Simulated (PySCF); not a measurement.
C6H9N2 at 2 levels of theory: results, times and hardware

C6H9N2 (SMILES Cc1c[n+](C)ccn1) has 17 atoms, and is taken here with a charge of +1 and with spin multiplicity 1. A TDDFT calculation at the PBE0/def2-SVPD level (232 basis functions) took 37 s in PySCF, on 1 thread of an Arm Neoverse V1. Every run below took under a minute.

Neighbour distances: C–N 1.31 to 1.44 Å, C–C 1.39 to 1.48 Å, C–H 1.08 to 1.09 Å. TDDFT calculations with polarisability, run with PySCF 2.14.0 (with in-house routines). Settings: def2-SVPD (232 functions); density fitting. Each one ran with 1 thread of an Arm Neoverse V1.

Method  Lowest singlet excitation (eV)  HOMO–LUMO gap (eV)  Wall time  Notes
LDA     3.00                            2.73                34 s       6 singlets and 5 triplets
PBE0    3.69                            5.38                37 s       6 singlets and 2 triplets

No ratio is drawn from the two times, since the runs differ in settings.

Each time is the wall time of a single run on a host shared with other jobs, which makes it rough. The results hold for the settings shown, and need not be converged.
